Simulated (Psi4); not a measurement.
# C2H5B at 3 levels of theory: results, times and hardware

C2H5B (SMILES B[C]C) has 8 atoms, and is taken here as neutral and with spin multiplicity 1. A run at the CCSD/def2-SVPD level (100 basis functions) needed 38 s in Psi4, on 1 thread of an Intel Xeon Platinum 8488C (Sapphire Rapids).

Neighbour distances: C–C 1.44 Å, B–C 1.47 Å, C–H 1.10 Å, B–H 1.18 Å. Single points, computed with Psi4 1.11. Settings: def2-SVPD (100 functions).
- DSD-PBEP86 (3 frozen orbitals; density fitting for correlation): 41 s on 1 thread of an Intel Xeon Platinum 8259CL (Cascade Lake); energy −103.60635 hartree
- MP3 (3 frozen orbitals): 17 s on 1 thread of an Intel Xeon Platinum 8259CL (Cascade Lake); energy −103.51957 hartree, correlation energy −0.39642 hartree
- CCSD (3 frozen orbitals): 38 s on 1 thread of an Intel Xeon Platinum 8488C (Sapphire Rapids); energy −103.52922 hartree, correlation energy −0.40607 hartree

No ratio to DSD-PBEP86 is drawn for MP3 or CCSD, since the runs differ in hardware or settings.

The CCSD run was launched with `python calc.py`.

Each time is the wall time of a single run on a shared host, where other jobs can slow it. Results belong to these settings; their convergence is not shown here.
